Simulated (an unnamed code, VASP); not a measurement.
# How long does r²SCAN take for Mo14?

The system is a slab of composition Mo14. A run at the r²SCAN level (14 atoms, 9×9×1 k mesh) took 66 min in VASP, with 1 MPI rank on an Intel Xeon.

Starting cell: 14 atoms, edges of 4.400, 4.400 and 27.676 Å, angles of 90°, 90° and 60°. Relaxation of the atoms, computed with the unnamed code. Settings: plane waves to 420 eV with PAW; a 9×9×1 k mesh; no spin polarisation; LDA. Result: no gap.

Another structure of this composition: 14 atoms, edges of 4.456, 4.456 and 27.825 Å, angles of 90°, 90° and 60°. Single point with forces and stress, computed with VASP 6.6.1. Settings: plane waves to 440 eV with PAW (Mo_sv); a 9×9×1 k mesh; no spin polarisation. r²SCAN took 66 min with 1 MPI rank on an Intel Xeon. Result: no gap, largest force 2.164 eV/Å.

The forces show that the atoms are well away from equilibrium. The time of r²SCAN includes a first step with PBE, which took 19 min.

Each step of the r²SCAN run was launched with `mpirun -np 1 vasp_std > vasp.out`.

Times are wall-clock times, each measured once on a shared host, where other jobs can slow it. The results hold for the settings shown, and need not be converged.
